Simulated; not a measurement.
How long does CCSD(T) take for CH4AlFOSi?

CH4AlFOSi (SMILES F[SiH]1O[CH2][AlH]1) has 9 atoms, and is taken here as neutral and with spin multiplicity 1. A run at the CCSD(T)/def2-TZVPP level (233 basis functions) took 24 s, on 4 threads of an AMD EPYC 9R45 (Zen 5). Every run below took under a minute.

Neighbour distances include: Al–Si 2.43 Å, Si–F 1.61 Å, Si–O 1.66 Å, Al–C 2.00 Å. Single points, run with an electronic-structure code. Each one ran with 4 threads of an AMD EPYC 9R45 (Zen 5).

Method     Basis                       Energy (hartree)  Correlation energy (hartree)  HOMO–LUMO gap (eV)  Dipole (D)  Wall time  Notes
PBE-D4     def2-TZVPP (233 functions)  −747.15951        –                             3.07                2.44        0.85 s     also forces
r²SCAN-D4  def2-TZVPP (233 functions)  −747.51311        –                             3.53                2.56        1.4 s      also forces
PBE0-D4    def2-TZVPP (233 functions)  −747.21197        –                             4.93                –           0.95 s
ωB97M-V    def2-TZVPP (233 functions)  −747.56588        –                             8.59                2.79        3.1 s      also forces
ωB97X-V    def2-TZVPP (233 functions)  −747.51084        –                             9.10                –           2.3 s
B2PLYP     def2-TZVPP (233 functions)  −747.29446        –                             –                   –           1.6 s      13 frozen orbitals
MP2        def2-QZVPP (431 functions)  −746.45167        −0.90921                      –                   –           5.5 s      13 frozen orbitals
CCSD(T)    def2-TZVPP (233 functions)  −746.41950        −0.90366                      –                   –           24 s       13 frozen orbitals

On like hardware and at like settings, B2PLYP/def2-TZVPP took about 0.72 times as long as ωB97X-V/def2-TZVPP, and CCSD(T)/def2-TZVPP about 10 times. A ratio under one can come from fewer iterations or a quieter host. No ratio to ωB97X-V/def2-TZVPP is drawn for MP2/def2-QZVPP, since the runs differ in settings.

The CCSD(T)/def2-TZVPP run was launched with:
    dft run in.yaml --threads 4 --pin off --events-out ev --progress --plain --max-ram 10444MiB

Each time is the wall time of a single run on a shared host, where other jobs can slow it. The times of the program are those of a development build of December 2026. Unless noted, its times include a search for a lower state from other starts. The results hold for the settings shown, and need not be converged.
